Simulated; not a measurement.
# KThCuS3 at 2 levels of theory: results, times and hardware

The system is a crystal of composition KThCuS3. A run at the r²SCAN level (12 atoms, 7×7×3 k mesh) finished in 1.9 min, on 1 thread of an Arm Neoverse V2.

Starting cell: 12 atoms, space group Cmcm, edges of 7.225, 7.225 and 10.541 Å, angles of 90°, 90° and 147.2°, 24.82 Å³ per atom. Relaxation of the atoms, run with an electronic-structure code. Further output: populations and field gradients. Settings: plane waves to 420 eV with PAW; a 7×7×3 k mesh; no spin polarisation. PBE took 2.7 min on 1 thread of an Arm Neoverse V2. Result: gap 2.04 eV.

Cell: 12 atoms, space group Cmcm, edges of 7.225, 7.225 and 10.541 Å, angles of 90°, 90° and 147.2°, 24.82 Å³ per atom. Single point with forces, stress, populations and field gradients, run with an electronic-structure code. Settings: plane waves to 500 eV with PAW; a 7×7×3 k mesh; no spin polarisation. r²SCAN took 1.9 min on 1 thread of an Arm Neoverse V2. Result: gap 2.29 eV, pressure 0.4 GPa, largest force 0.076 eV/Å.

The r²SCAN run was launched with `dft run input.yaml --threads 1 --pin off --max-ram 3072MiB --backend cpu --events-out ev --progress --plain --runs-dir out`.

Each time is the wall time of a single run on a shared host, where other jobs can slow it. The times of the program are those of a development build of December 2026. Gaps are read on the k mesh, which can miss the band edges. Results belong to these settings; their convergence is not shown here.
